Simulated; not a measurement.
# GaHCl2 at 3 levels of theory: results, times and hardware

GaHCl2 has 4 atoms, and is taken here with a charge of −1 and with spin multiplicity 2. A run at the PBE0-D4/def2-TZVPD level (155 basis functions) finished in 9.5 s, on 4 threads of an Arm Neoverse V1.

Neighbour distances: Ga–Cl 2.14 Å, Ga–H 1.55 Å. Single points, run with an electronic-structure code. Settings: def2-TZVPD (155 functions); unrestricted. Each run used 4 threads of an Arm Neoverse V1.
- PBE-D4 (no search from other starts; started from an earlier run): 2.3 s; energy −2845.33123 hartree
- r²SCAN-D4 (no search from other starts; started from an earlier run): 6.0 s; energy −2845.93132 hartree
- PBE0-D4: 9.5 s; energy −2845.44533 hartree

No ratio to PBE-D4 is drawn for r²SCAN-D4 or PBE0-D4, because of different settings or a start from an earlier run. The highest filled level lies above zero in at least one run, where the extra charge is then held only by the finite basis.

The PBE0-D4 run was launched with `dft run in.yaml --threads 4 --pin off --events-out ev --progress --plain --max-ram 3916MiB`.

Each time is the wall time of a single run on a host shared with other jobs, which makes it rough. The program was a development build of December 2026, and later builds may differ in speed. Unless noted, its times include a search for a lower state from other starts. Results belong to these settings; their convergence is not shown here.
